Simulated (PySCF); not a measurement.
# The cost of calculations on C12H12O4

C12H12O4 (SMILES COC(=O)C12C3C4C1C1C2C3C41C(=O)OC) has 28 atoms, and is taken here as neutral and with spin multiplicity 1. An NMR calculation at the B3LYP/pcSseg-1 level (332 basis functions) took 2.7 min in PySCF, on 1 thread of an Intel Xeon at 2.3 GHz. Every run below took under five minutes.

Neighbour distances: C–O 1.20 to 1.42 Å, C–C 1.49 to 1.55 Å, C–H 1.08 to 1.09 Å. NMR calculations, computed with PySCF 2.14.0 (with in-house routines). Settings: pcSseg-1 (332 functions); density fitting. Each run used 1 thread of an Intel Xeon at 2.3 GHz.
- PBE: 3.8 min; mean C shielding 110.9 ppm, mean H shielding 27.68 ppm, HOMO–LUMO gap 4.64 eV
- B3LYP: 2.7 min; mean C shielding 109.9 ppm, mean H shielding 27.91 ppm, HOMO–LUMO gap 6.70 eV
- PBE0: 3.0 min; mean C shielding 116.2 ppm, mean H shielding 27.79 ppm, HOMO–LUMO gap 7.16 eV

With matching settings and hardware, PBE0 took about 0.80 times as long as PBE. A ratio under one can come from fewer iterations or a quieter host.

Each time is the wall time of a single run on a host shared with other jobs, which makes it rough. The results hold for the settings shown, and need not be converged.
